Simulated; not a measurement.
# The cost of calculations on BeCd3S4

The system is a crystal of composition BeCd3S4. A run at the r²SCAN level (16 atoms, 4×4×4 k mesh) took 2.2 min, on 1 thread of an Intel Xeon Platinum 8259CL (Cascade Lake). Every run below took under ten minutes.

Cell: 16 atoms, space group Pmn2_1, edges of 7.965, 6.909 and 6.543 Å, angles of 90°, 22.50 Å³ per atom. Single points, run with an electronic-structure code. Settings: a 4×4×4 k mesh; no spin polarisation. Hardware for each run: 1 thread of an Intel Xeon Platinum 8259CL (Cascade Lake).
- PBE (plane waves to 420 eV with PAW; started from an earlier run; also bands on a path): 6.4 min; gap 1.66 eV
- r²SCAN (plane waves to 500 eV with PAW; also forces and stress): 2.2 min; gap 2.12 eV, pressure −1.3 GPa, largest force 0.108 eV/Å

No cost ratio is given, since the runs differ in settings.

The r²SCAN run was launched with `dft run input.yaml --threads 1 --pin off --max-ram 2560MiB --backend cpu --events-out ev --progress --plain --runs-dir out`.

Each time is the wall time of a single run on a shared host, where other jobs can slow it. The program was a development build of December 2026, and later builds may differ in speed. Gaps are read on the k mesh, which can miss the band edges. The results hold for the settings shown, and need not be converged.
